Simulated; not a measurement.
# Timings for Si3NH9S: r²SCAN, CCSD(T) and more

Si3NH9S (SMILES [SiH3]N[SiH]([SiH3])S) has 14 atoms, and is taken here as neutral and with spin multiplicity 1. A run at the CCSD(T)/def2-SVP level (131 basis functions) needed 14 s, on 2 threads of an Intel Xeon Platinum 8259CL (Cascade Lake). Every run below took under a minute.

Neighbour distances include: Si–S 2.18 Å, Si–Si 2.35 Å, Si–N 1.75 to 1.76 Å, S–H 1.36 Å. Single points, computed with an electronic-structure code. Each one ran with 2 threads of an Intel Xeon Platinum 8259CL (Cascade Lake).
- MP2 (def2-TZVPP, 325 functions; 21 frozen orbitals): 13 s; energy −1324.93570 hartree, correlation energy −0.76977 hartree
- CCSD(T) (def2-SVP, 131 functions; 21 frozen orbitals): 14 s; energy −1324.35083 hartree, correlation energy −0.70395 hartree

No cost ratio is given, since the runs differ in settings.

Another geometry was used too. Neighbour distances include: Si–S 2.17 Å, Si–Si 2.31 Å, Si–N 1.73 Å, S–H 1.32 Å. Single point, run with an electronic-structure code. Settings: def2-SVP (131 functions); no search from other starts. r²SCAN-D4 took 2.8 s on 2 threads of an Intel Xeon Platinum 8259CL (Cascade Lake). Result: energy −1326.30937 hartree, HOMO–LUMO gap 5.01 eV.

The CCSD(T)/def2-SVP run was launched with `dft run input.yaml --threads 2 --pin off --max-ram 5220MiB --events-out events.jsonl --progress --plain --runs-dir runs`.

Each time is the wall time of a single run on a shared host, where other jobs can slow it. The program was a development build of December 2026, and later builds may differ in speed. Unless noted, its times include a search for a lower state from other starts. Results belong to these settings; their convergence is not shown here.
